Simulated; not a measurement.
How long does CCSD(T) take for BSi2NH6O?

BSi2NH6O (SMILES N[SiH2]B1O[SiH2]1) has 11 atoms, and is taken here as neutral and with spin multiplicity 1. A run at the CCSD(T)/def2-TZVPP level (261 basis functions) took 2.5 min, on 4 threads of an Arm Neoverse V1. Every run below took under five minutes.

Neighbour distances include: Si–O 1.76 Å, Si–N 1.72 Å, B–Si 1.92 to 2.02 Å, B–O 1.34 Å. Single points, computed with an electronic-structure code. Hardware for each run: 4 threads of an Arm Neoverse V1.

Method     Basis                       Energy (hartree)  Correlation energy (hartree)  HOMO–LUMO gap (eV)  Dipole (D)  Wall time  Notes
LDA        def2-TZVPP (261 functions)  −733.92547        –                             3.00                –           1.4 s
revPBE-D4  def2-TZVPP (261 functions)  −737.39461        –                             3.14                –           2.2 s
B97M-V     def2-TZVPP (261 functions)  −737.37417        –                             3.54                –           9.5 s
r²SCAN-D4  def2-TZVPP (261 functions)  −737.40569        –                             3.49                1.86        5.5 s      also forces
HSE06-D4   def2-TZVPP (261 functions)  −737.09928        –                             4.35                –           3.7 s
PBE0-D4    def2-TZVPP (261 functions)  −737.12099        –                             5.13                –           3.2 s
ωB97X-V    def2-TZVPP (261 functions)  −737.39964        –                             9.53                –           9.0 s
PBE-QIDH   def2-TZVPP (261 functions)  −736.91940        –                             –                   –           6.0 s      13 frozen orbitals
MP2        def2-QZVPP (491 functions)  −736.34581        −0.84207                      –                   –           24 s       13 frozen orbitals
RPA@PBE    def2-TZVPP (261 functions)  −736.74048        −1.33001                      –                   –           5.5 s      13 frozen orbitals
CCSD(T)    def2-TZVPP (261 functions)  −736.34220        −0.86423                      –                   –           2.5 min    13 frozen orbitals

At the same numerical settings on the same kind of machine, PBE-QIDH/def2-TZVPP took about 4.5 times as long as LDA/def2-TZVPP, RPA@PBE/def2-TZVPP about 4.1 times and CCSD(T)/def2-TZVPP about 110 times. No ratio to LDA/def2-TZVPP is drawn for r²SCAN-D4/def2-TZVPP or MP2/def2-QZVPP, since the runs differ in settings.

The CCSD(T)/def2-TZVPP run was launched with:
    dft run in.yaml --threads 4 --pin off --events-out ev --progress --plain --max-ram 10444MiB

Times are wall-clock times, each measured once on a host shared with other jobs, which makes it rough. The program was a development build of December 2026, and later builds may differ in speed. Unless noted, its times include a search for a lower state from other starts. Results belong to these settings; their convergence is not shown here.
